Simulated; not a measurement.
# C2H6FInO at 11 levels of theory: results, times and hardware

C2H6FInO (SMILES C[O][InH][CH2]F) has 11 atoms, and is taken here as neutral and with spin multiplicity 1. A run at the CCSD(T)/def2-TZVPP level (258 basis functions) took 2.8 min, on 4 threads of an Intel Xeon Platinum 8581C (Emerald Rapids). Every run below took under five minutes.

Neighbour distances include: In–O 1.98 Å, In–C 2.18 Å, C–F 1.39 Å, C–O 1.40 Å. Single points, computed with an electronic-structure code. Settings: core potential. Each one ran with 4 threads of an Intel Xeon Platinum 8581C (Emerald Rapids).

| Method | Basis | Energy (hartree) | Correlation energy (hartree) | HOMO–LUMO gap (eV) | Dipole (D) | Wall time | Notes |
| --- | --- | --- | --- | --- | --- | --- | --- |
| BLYP-D4 | def2-TZVPP (258 functions) | −445.00761 | – | 3.69 | – | 1.8 s |  |
| revPBE-D4 | def2-TZVPP (258 functions) | −445.08607 | – | 3.80 | – | 1.6 s |  |
| B97M-V | def2-TZVPP (258 functions) | −445.04069 | – | 4.10 | – | 6.0 s |  |
| r²SCAN-D4 | def2-TZVPP (258 functions) | −445.04136 | – | 4.26 | 2.41 | 3.0 s | also forces |
| HSE06-D4 | def2-TZVPP (258 functions) | −444.81269 | – | 5.06 | – | 2.5 s |  |
| PBE0-D4 | def2-TZVPP (258 functions) | −444.82672 | – | 5.82 | – | 2.3 s |  |
| ωB97X-V | def2-TZVPP (258 functions) | −444.99502 | – | 9.90 | – | 5.5 s |  |
| PBE-QIDH | def2-TZVPP (258 functions) | −444.58176 | – | – | – | 4.7 s | 8 frozen orbitals |
| MP2 | def2-QZVPP (490 functions) | −444.20231 | −1.38222 | – | – | 17 s | 8 frozen orbitals |
| RPA@PBE | def2-TZVPP (258 functions) | −444.47951 | −1.74813 | – | – | 6.5 s | 8 frozen orbitals |
| CCSD(T) | def2-TZVPP (258 functions) | −443.99738 | −1.19083 | – | – | 2.8 min | 8 frozen orbitals |

With matching settings and hardware, PBE-QIDH/def2-TZVPP took about 2.7 times as long as BLYP-D4/def2-TZVPP, RPA@PBE/def2-TZVPP about 3.7 times and CCSD(T)/def2-TZVPP about 94 times. No ratio to BLYP-D4/def2-TZVPP is drawn for r²SCAN-D4/def2-TZVPP or MP2/def2-QZVPP, since the runs differ in settings.

The CCSD(T)/def2-TZVPP run was launched with `dft run in.yaml --threads 4 --pin off --events-out ev --progress --plain --max-ram 10444MiB`.

Each time is the wall time of a single run on a host shared with other jobs, which makes it rough. The program was a development build of December 2026, and later builds may differ in speed. Unless noted, its times include a search for a lower state from other starts. The results hold for the settings shown, and need not be converged.
